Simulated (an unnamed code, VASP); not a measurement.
# Timings for Cu4Al8: r²SCAN

The system is a slab of composition Cu4Al8. A relaxation of the atoms at the r²SCAN level (12 atoms, 9×9×1 k mesh) finished in 9.3 min in the unnamed code, on 2 threads of an Intel Xeon at 2.5 GHz (Skylake/Cascade Lake).

Cell: 12 atoms, edges of 5.743, 5.702 and 16.307 Å, angles of 90°. Single point with forces and stress, computed with VASP 6.6.1. Settings: plane waves to 520 eV with PAW (Al, Cu); a 2×2×1 k mesh; no spin polarisation; PBE-D3(BJ). Result: no gap, largest force 0.013 eV/Å.

Another structure of this composition, at the start: 12 atoms, edges of 4.055, 4.055 and 26.587 Å, angles of 90°, 90° and 60°. Relaxation of the atoms, computed with the unnamed code. Further output: fields on a grid. Settings: plane waves to 500 eV with PAW; a 9×9×1 k mesh; no spin polarisation. r²SCAN took 9.3 min on 2 threads of an Intel Xeon at 2.5 GHz (Skylake/Cascade Lake). Result: no gap.

The r²SCAN run was launched with `dft run input.yaml --threads 2 --pin off --max-ram 5120MiB --backend cpu --events-out ev --progress --plain --runs-dir out`.

Each time is the wall time of a single run on a shared host, where other jobs can slow it. The unnamed code was a development build of December 2026, and later builds may differ in speed. The 2×2×1 mesh is coarse. The results hold for the settings shown, and need not be converged.
